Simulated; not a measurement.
# How long does r²SCAN take for CaTl4O3?

The system is a crystal of composition CaTl4O3. A run at the r²SCAN level (8 atoms, 12×12×12 k mesh) needed 2.7 min, on 1 thread of an Arm Neoverse V2. Every run below took under five minutes.

Cell: 8 atoms, space group R-3m, edges of 16.419 Å, angles of 12.4°, 22.17 Å³ per atom. Single points, run with an electronic-structure code. Settings: a 12×12×12 k mesh; no spin polarisation. Each one ran with 1 thread of an Arm Neoverse V2.
- PBE (plane waves to 420 eV with PAW; started from an earlier run; also analysis of states): 73 s; gap 0.96 eV
- r²SCAN (plane waves to 500 eV with PAW; also forces and stress): 2.7 min; gap 1.25 eV, pressure −2.2 GPa, largest force 0.225 eV/Å

No cost ratio is given, since the runs differ in settings.

The r²SCAN run was launched with `dft run input.yaml --threads 1 --pin off --max-ram 2560MiB --backend cpu --events-out ev --progress --plain --runs-dir out`.

Each time is the wall time of a single run on a shared host, where other jobs can slow it. The times of the program are those of a development build of December 2026. Gaps are read on the k mesh, which can miss the band edges. The results hold for the settings shown, and need not be converged.
